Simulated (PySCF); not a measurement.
# How long does PBE0 take for C4H6F2Se?

C4H6F2Se (SMILES C=CC(F)[Se]CF) has 13 atoms, and is taken here as neutral and with spin multiplicity 1. A TDDFT calculation at the PBE0/def2-SVPD level (215 basis functions) finished in 35 s in PySCF, on 1 thread of an Arm Neoverse V1. Every run below took under a minute.

Neighbour distances: C–Se 1.97 to 2.01 Å, C–F 1.36 to 1.37 Å, C–C 1.32 to 1.48 Å, C–H 1.08 to 1.10 Å. TDDFT calculations with polarisability, computed with PySCF 2.14.0 (with in-house routines). Settings: density fitting. Each run used 1 thread of an Arm Neoverse V1.
- PW91 (cc-pVDZ, 141 functions; 3 singlets and 5 triplets; Tamm–Dancoff; continuum solvent, chloroform): 15 s; lowest singlet excitation 4.15 eV, HOMO–LUMO gap 4.01 eV
- PBE0 (def2-SVPD, 215 functions; 6 singlets and 2 triplets): 35 s; lowest singlet excitation 4.68 eV, HOMO–LUMO gap 5.96 eV

No cost ratio is given, since the runs differ in settings.

Each time is the wall time of a single run on a shared host, where other jobs can slow it. Results belong to these settings; their convergence is not shown here.
